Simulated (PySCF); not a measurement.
# Timings for C5H16Si2: CAM-B3LYP and PBE0

C5H16Si2 (SMILES CC(C)(C)C([SiH3])[SiH3]) has 23 atoms, and is taken here as neutral and with spin multiplicity 1. An NMR calculation at the PBE0/pcSseg-1 level (213 basis functions) took 35 s in PySCF, on 1 thread of an Intel Xeon 6975P-C (Granite Rapids). Every run below took under a minute.

Neighbour distances: Si–C 1.90 Å, C–C 1.53 to 1.56 Å, Si–H 1.49 to 1.50 Å, C–H 1.10 to 1.11 Å. NMR calculations, run with PySCF 2.14.0 (with in-house routines). Settings: pcSseg-1 (213 functions); density fitting. Each run used 1 thread of an Intel Xeon 6975P-C (Granite Rapids).
- CAM-B3LYP: 36 s; mean C shielding 154.5 ppm, mean H shielding 29.29 ppm, HOMO–LUMO gap 11.01 eV
- PBE0 (also field gradients and fields on a grid): 35 s; mean C shielding 156.5 ppm, mean H shielding 29.17 ppm, HOMO–LUMO gap 8.70 eV

No cost ratio is given, since the runs differ in settings.

Times are wall-clock times, each measured once on a host shared with other jobs, which makes it rough. The results hold for the settings shown, and need not be converged.
